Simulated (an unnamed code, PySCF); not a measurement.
# The cost of calculations on CH6BNZn

CH6BNZn (SMILES C[B](N)[ZnH]) has 10 atoms, and is taken here as neutral and with spin multiplicity 1. A run at the CCSD(T)/def2-TZVPP level (241 basis functions) needed 2.3 min in the unnamed code, on 4 threads of an Arm Neoverse V1.

Neighbour distances include: Zn–B 2.09 Å, B–N 1.40 Å, B–C 1.58 Å, Zn–H 1.57 Å. Single points, run with the unnamed code. Hardware for each run: 4 threads of an Arm Neoverse V1.

| Method | Basis | Energy (hartree) | Correlation energy (hartree) | HOMO–LUMO gap (eV) | Dipole (D) | Wall time | Notes |
| --- | --- | --- | --- | --- | --- | --- | --- |
| LDA | def2-TZVPP (241 functions) | −1896.75929 | – | 3.63 | – | 1.3 s |  |
| revPBE-D4 | def2-TZVPP (241 functions) | −1900.64920 | – | 3.76 | – | 2.1 s |  |
| B97M-V | def2-TZVPP (241 functions) | −1900.43414 | – | 4.07 | – | 9.5 s |  |
| r²SCAN-D4 | def2-TZVPP (241 functions) | −1900.69660 | – | 4.18 | 2.39 | 5.5 s | also forces |
| HSE06-D4 | def2-TZVPP (241 functions) | −1900.37877 | – | 4.79 | – | 3.4 s |  |
| PBE0-D4 | def2-TZVPP (241 functions) | −1900.38849 | – | 5.55 | – | 3.2 s |  |
| r²SCAN0-D4 | def2-TZVPP (241 functions) | −1900.64604 | – | 5.83 | – | 5.5 s |  |
| PBE-QIDH | def2-TZVPP (241 functions) | −1900.11683 | – | – | – | 6.0 s | 12 frozen orbitals |
| MP2 | def2-QZVPP (451 functions) | −1899.48607 | −1.08021 | – | – | 26 s | 12 frozen orbitals |
| RPA@PBE | def2-TZVPP (241 functions) | −1899.78296 | −1.48955 | – | – | 5.5 s | 12 frozen orbitals |
| CCSD(T) | def2-TZVPP (241 functions) | −1899.39180 | −1.03273 | – | – | 2.3 min | 12 frozen orbitals |

On like hardware and at like settings, PBE-QIDH/def2-TZVPP took about 4.6 times as long as LDA/def2-TZVPP, RPA@PBE/def2-TZVPP about 4.2 times and CCSD(T)/def2-TZVPP about 100 times. No ratio to LDA/def2-TZVPP is drawn for r²SCAN-D4/def2-TZVPP or MP2/def2-QZVPP, since the runs differ in settings.

Another geometry was used too. Neighbour distances include: Zn–B 2.04 Å, B–N 1.39 Å, B–C 1.59 Å, Zn–H 1.61 Å. Single points, run with PySCF 2.14.0. Hardware for each run: 1 thread of an Intel Xeon at 2.5 GHz (Skylake/Cascade Lake).

| Method | Basis | Energy (hartree) | Correlation energy (hartree) | HOMO–LUMO gap (eV) | Dipole (D) | Notes |
| --- | --- | --- | --- | --- | --- | --- |
| SVWN5 | 6-31G** (106 functions) | −1896.36213 | – | 3.54 | 1.93 | also forces |
| HF | def2-SVP (103 functions) | −1897.96732 | – | 11.25 | 1.09 | also forces |
| PBE0 | def2-SVP (103 functions) | −1899.97824 | – | 6.06 | 1.48 | also forces |
| CCSD | 6-31G (66 functions) | −1898.45807 | −0.51881 | – | – | 8 frozen orbitals |

No ratio to SVWN5/6-31G** is drawn for PBE0/def2-SVP or CCSD/6-31G, since the runs differ in settings. A busy host probably lengthened the runs of PBE0/def2-SVP and CCSD/6-31G.

The CCSD(T)/def2-TZVPP run was launched with `dft run in.yaml --threads 4 --pin off --events-out ev --progress --plain --max-ram 10444MiB`.

Times are wall-clock times, each measured once on a host shared with other jobs, which makes it rough. The unnamed code was a development build of December 2026, and later builds may differ in speed. Unless noted, its times include a search for a lower state from other starts. The results hold for the settings shown, and need not be converged.
